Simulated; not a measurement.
# BC63 at 2 levels of theory: results, times and hardware

The system is a supercell of composition BC63 with a charge of −2 per cell. A run at the HSE06 level (64 atoms, 1×1×1 shifted k mesh) needed 64 s, on one NVIDIA H100 GPU and 2 threads of an AMD EPYC 7R13 (Zen 3).

Cell: 64 atoms, edges of 7.108 Å, angles of 90°, 5.61 Å³ per atom. Single points with forces, populations and analysis of states, computed with an electronic-structure code. Settings: a 1×1×1 shifted k mesh; spin-polarised; symmetry off. Each one ran with one NVIDIA H100 GPU and 2 threads of an AMD EPYC 7R13 (Zen 3).

| Method | Basis | Gap (eV) | Largest force (eV/Å) | Net moment (μB) | Wall time |
| --- | --- | --- | --- | --- | --- |
| r²SCAN | PAW, 500 eV | 0.17 | 0.122 | 1.00 | 25 s |
| HSE06 | PAW, 420 eV | – | 0.032 | – | 64 s |

No cost ratio is given, since the runs differ in settings. At one k point in this cell, the results of HSE06 may be off.

The HSE06 run was launched with `dft run in.yaml --threads 2 --pin off --max-ram 30400MiB --runs-dir r --events-out ev --progress --plain --backend cuda --devices 0, --max-vram 18GiB`.

Each time is the wall time of a single run on a shared host, where other jobs can slow it. Other jobs may have used the GPU too. The times of the program are those of a development build of December 2026. With spin, its times can include a search for a lower state. Gaps lie between the cell's highest filled and lowest empty level on the k mesh. The 1×1×1 mesh is coarse, and a denser one would cost more. The results hold for the settings shown, and need not be converged.
